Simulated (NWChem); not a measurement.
# The cost of calculations on CH5B2O

CH5B2O (SMILES [BH]OBC) has 9 atoms, and is taken here as neutral and with spin multiplicity 2. A run at the B3LYP/6-31G* level (70 basis functions) needed 38 s in NWChem, on 1 thread of an AMD EPYC 9R45 (Zen 5). Every run below took under a minute.

Neighbour distances: B–O 1.26 to 1.32 Å, B–C 1.60 Å, C–H 1.09 Å, B–H 1.17 to 1.18 Å. Single points with forces, run with NWChem 7.3.0. Settings: unrestricted. Hardware for each run: 1 thread of an AMD EPYC 9R45 (Zen 5).
- HF (3-21G, 46 functions): 2.5 s; energy −164.12124 hartree, dipole 0.99 D
- B3LYP (6-31G*, 70 functions; Cartesian functions): 38 s; energy −166.04520 hartree, dipole 0.76 D

No cost ratio is given, since the runs differ in settings.

The B3LYP/6-31G* run was launched with `nwchem ch5b2o.nw > ch5b2o.out`.

Each time is the wall time of a single run on a shared host, where other jobs can slow it. The results hold for the settings shown, and need not be converged.
